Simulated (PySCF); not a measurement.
# How long does PBE0 take for C12H15P?

C12H15P (SMILES c1ccc(P2CC3CCC2C3)cc1) has 28 atoms, and is taken here as neutral and with spin multiplicity 1. An NMR calculation at the PBE0/pcSseg-2 level (685 basis functions) needed 1.8 min in PySCF, on 2 threads of an Intel Xeon Platinum 8259CL (Cascade Lake).

Neighbour distances: C–P 1.84 to 1.89 Å, C–C 1.39 to 1.55 Å, C–H 1.09 to 1.10 Å. NMR calculations, computed with PySCF 2.14.0 (with in-house routines). Settings: pcSseg-2 (685 functions); density fitting. Each one ran with 2 threads of an Intel Xeon Platinum 8259CL (Cascade Lake).

| Method | Mean C shielding (ppm) | Mean H shielding (ppm) | HOMO–LUMO gap (eV) | Wall time |
| --- | --- | --- | --- | --- |
| KT3 | 97.4 | 27.72 | 3.99 | 66 s |
| PBE0 | 94.4 | 27.57 | 5.71 | 1.8 min |

No ratio is drawn from the two times, since the runs differ in settings.

Each time is the wall time of a single run on a shared host, where other jobs can slow it. The results hold for the settings shown, and need not be converged.
